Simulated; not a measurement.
# BGeO at 10 levels of theory: results, times and hardware

BGeO has 3 atoms, and is taken here as neutral and with spin multiplicity 2. A run at the CCSDT(Q)/cc-pVTZ level (103 basis functions) needed 54 s, on one NVIDIA H100 GPU and 2 threads of an AMD EPYC 7R13 (Zen 3).

Neighbour distances: Ge–O 1.62 Å, B–Ge 1.87 Å. Single points, run with an electronic-structure code. Settings: cc-pVTZ (103 functions).

| Method | Energy (hartree) | Correlation energy (hartree) | Wall time | Hardware | Notes |
| --- | --- | --- | --- | --- | --- |
| PBE | −2176.53283 | – | 9.0 s | 1 × NVIDIA H100 + 2 threads, AMD EPYC 7R13 (Zen 3) | unrestricted |
| r²SCAN | −2176.90007 | – | 11 s | 1 × NVIDIA H100 + 2 threads, AMD EPYC 7R13 (Zen 3) | unrestricted |
| HF | −2174.79203 | – | 27 s | 1 thread, AMD EPYC 7R13 (Zen 3) | unrestricted |
| B3LYP | −2176.99904 | – | 3.9 s | 1 × NVIDIA H100 + 2 threads, AMD EPYC 7R13 (Zen 3) | unrestricted |
| PBE0 | −2176.57145 | – | 5.5 s | 1 × NVIDIA H100 + 2 threads, AMD EPYC 7R13 (Zen 3) | unrestricted |
| ωB97M-V | −2176.79874 | – | 8.0 s | 1 × NVIDIA H100 + 2 threads, AMD EPYC 7R13 (Zen 3) | unrestricted |
| B2PLYP | −2176.47031 | – | 10 s | 1 × NVIDIA H100 + 2 threads, AMD EPYC 7R13 (Zen 3) | 16 frozen orbitals; unrestricted |
| RPA@PBE | −2175.39909 | −0.66840 | 24 s | 1 × NVIDIA H100 + 2 threads, AMD EPYC 7R13 (Zen 3) | 16 frozen orbitals; unrestricted |
| CCSD(T) | −2175.22075 | −0.45431 | 32 s | 1 × NVIDIA H100 + 2 threads, AMD EPYC 7R13 (Zen 3) | 16 frozen orbitals; restricted open-shell |
| CCSDT(Q) | −2175.22391 | −0.45747 | 54 s | 1 × NVIDIA H100 + 2 threads, AMD EPYC 7R13 (Zen 3) | 16 frozen orbitals; restricted open-shell |

No ratio to PBE is drawn for the higher levels, because of different settings or searches for a lower state. ⟨S²⟩ of the unrestricted determinant reaches 1.61, against 0.75 for a pure spin state. CCSDT(Q) lies 3.16 millihartree below CCSD(T). The T1 diagnostic reaches 0.046, so coupled cluster is less dependable here than usual.

The CCSDT(Q) run was launched with `dft run in.yaml --threads 2 --pin off --events-out ev --progress --plain --max-ram 24576MiB --backend cuda --devices 0, --max-vram 18GiB`.

Each time is the wall time of a single run on a shared host, where other jobs can slow it. Other jobs may have used the GPU too. The times of the program are those of a development build of December 2026. Unless noted, its times include a search for a lower state from other starts. Results belong to these settings; their convergence is not shown here.
